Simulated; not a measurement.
# How long does r²SCAN take for Ba3SiO?

The system is a crystal of composition Ba3SiO. A run at the r²SCAN level (10 atoms, 6×6×6 k mesh) needed 6.6 min, on 1 thread of an Arm Neoverse V2. Every run below took under ten minutes.

Cell: 10 atoms, space group R-3c, edges of 7.569 Å, angles of 60.6°, 31.09 Å³ per atom. Single points with forces and stress, run with an electronic-structure code. Settings: a 6×6×6 k mesh; no spin polarisation. Each one ran with 1 thread of an Arm Neoverse V2.
- PBE (plane waves to 420 eV with PAW): 42 s; gap 0.14 eV, pressure 0.0 GPa, largest force 0.003 eV/Å
- r²SCAN (plane waves to 500 eV with PAW; also bands on a path, DOS, Bader charges, populations and fields on a grid): 6.6 min; gap 0.34 eV, pressure −0.3 GPa, largest force 0.041 eV/Å

No ratio is drawn from the two times, since the runs differ in settings.

The r²SCAN run was launched with `dft run input.yaml --threads 1 --pin off --max-ram 2560MiB --backend cpu --events-out ev --progress --plain --runs-dir out`.

Each time is the wall time of a single run on a shared host, where other jobs can slow it. The times of the program are those of a development build of December 2026. Gaps are read on the k mesh, which can miss the band edges. The results hold for the settings shown, and need not be converged.
